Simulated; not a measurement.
# AlSiH3O at 2 levels of theory: results, times and hardware

AlSiH3O (SMILES O=[Si+][AlH3-]) has 6 atoms, and is taken here as neutral and with spin multiplicity 1. A run at the r²SCAN-D4/def2-SVP level (65 basis functions) finished in 1.0 s, on 2 threads of an Arm Neoverse V1.

Neighbour distances: Al–Si 2.54 Å, Si–O 1.50 Å, Al–H 1.58 Å. Single points, run with an electronic-structure code. Hardware for each run: 2 threads of an Arm Neoverse V1.

| Method | Basis | Energy (hartree) | Wall time | Notes |
| --- | --- | --- | --- | --- |
| r²SCAN-D4 | def2-SVP (65 functions) | −608.58637 | 1.0 s | no search from other starts |
| HF | STO-3G (26 functions) | −600.12694 | 0.08 s |  |

No ratio is drawn from the two times, since the runs differ in settings.

The r²SCAN-D4/def2-SVP run was launched with `dft run input.yaml --threads 2 --pin off --max-ram 4350MiB --events-out events.jsonl --progress --plain --runs-dir runs`.

Times are wall-clock times, each measured once on a shared host, where other jobs can slow it. The program was a development build of December 2026, and later builds may differ in speed. Unless noted, its times include a search for a lower state from other starts. Results belong to these settings; their convergence is not shown here.
